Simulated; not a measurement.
# Timings for Cd3Te3: PBE, PBE0 and more

Cd3Te3 has 6 atoms, and is taken here with a charge of +1 and with spin multiplicity 2. A run at the PBE0-D4/def2-TZVP level (270 basis functions) took 72 s, on 2 threads of an AMD EPYC 7R13 (Zen 3). Every run below took under five minutes.

Neighbour distances: Te–Te 2.79 Å, Cd–Te 2.69 to 2.77 Å, Cd–Cd 3.08 to 3.11 Å. Single points, computed with an electronic-structure code. Settings: def2-TZVP (270 functions); unrestricted; no search from other starts; core potential. Each one ran with 2 threads of an AMD EPYC 7R13 (Zen 3).
- PBE-D4 (started from an earlier run): 28 s; energy −1307.33753 hartree
- PBE0-D4: 72 s; energy −1307.34356 hartree
- r²SCAN0-D4 (started from an earlier run): 84 s; energy −1307.60546 hartree

No ratio to PBE-D4 is drawn for PBE0-D4 or r²SCAN0-D4, because of different settings or a start from an earlier run.

The PBE0-D4 run was launched with `dft run in.yaml --threads 2 --pin off --events-out ev --progress --plain --max-ram 32768MiB --backend cpu`.

Times are wall-clock times, each measured once on a host shared with other jobs, which makes it rough. The times of the program are those of a development build of December 2026. The results hold for the settings shown, and need not be converged.
